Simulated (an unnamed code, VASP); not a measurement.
# What PBE and HSE06 cost for SrMg3Se4

The system is a crystal of composition SrMg3Se4. A run at the HSE06 level (8 atoms, 2×2×4 k mesh) needed 2.4 min in the unnamed code, on 4 threads of an Arm Neoverse N1.

Cell: 8 atoms, space group Cmmm, edges of 6.967, 6.967 and 4.026 Å, angles of 90°, 90° and 109.2°, 23.07 Å³ per atom. Single points with forces, stress and bands on a path, computed with the unnamed code. Settings: no spin polarisation. Hardware for each run: 4 threads of an Arm Neoverse N1.

| Method | Basis | k mesh | Gap (eV) | Pressure (GPa) | Largest force (eV/Å) | Wall time | Notes |
| --- | --- | --- | --- | --- | --- | --- | --- |
| PBE | PAW, 420 eV | 4×4×6 | 1.38 | 0.9 | 0.015 | 23 s |  |
| r²SCAN | PAW, 500 eV | 4×4×6 | 2.03 | 0.0 | 0.000 | 25 s | also fields on a grid |
| HSE06 | PAW, 420 eV | 2×2×4 | 2.21 | −0.2 | 0.026 | 2.4 min |  |
| PBE0 | PAW, 420 eV | 2×2×4 | 2.90 | −0.2 | 0.020 | 2.5 min | also fields on a grid |

No ratio to PBE is drawn for r²SCAN, HSE06 or PBE0, since the runs differ in settings.

The cell is the same as above. Single points with forces and stress, run with VASP 6.6.1. Settings: no spin polarisation.

| Method | Basis | k mesh | Gap (eV) | Pressure (GPa) | Largest force (eV/Å) | Notes |
| --- | --- | --- | --- | --- | --- | --- |
| PBE | PAW (Mg, Se, Sr_sv), 600 eV | 4×4×6 | 1.35 | 0.9 | 0.043 |  |
| r²SCAN | PAW (Mg, Se, Sr_sv), 660 eV | 4×4×6 | 1.98 | −0.1 | 0.037 | also fields on a grid |
| PBE0 | PAW (Mg, Se, Sr_sv), 520 eV | 2×2×4 | 2.91 | −0.4 | 0.044 |  |

Starting cell: 8 atoms, space group Cmmm, edges of 7.004, 7.004 and 4.051 Å, angles of 90°, 90° and 109.2°, 23.46 Å³ per atom. Relaxation of cell and atoms, computed with the unnamed code. Further output: fields on a grid. Settings: plane waves to 500 eV with PAW; a 4×4×6 k mesh; no spin polarisation. r²SCAN took 1.8 min on 4 threads of an Arm Neoverse N1. Result: relaxed volume 23.07 Å³/atom, gap 2.03 eV.

The HSE06 run was launched with `dft run input.yaml --threads 4 --pin off --max-ram 5529MiB --backend cpu --events-out ev --progress --plain --runs-dir out`.

Each time is the wall time of a single run on a host shared with other jobs, which makes it rough. The times of the unnamed code are those of a development build of December 2026. Gaps are read on the k mesh, which can miss the band edges. The results hold for the settings shown, and need not be converged.
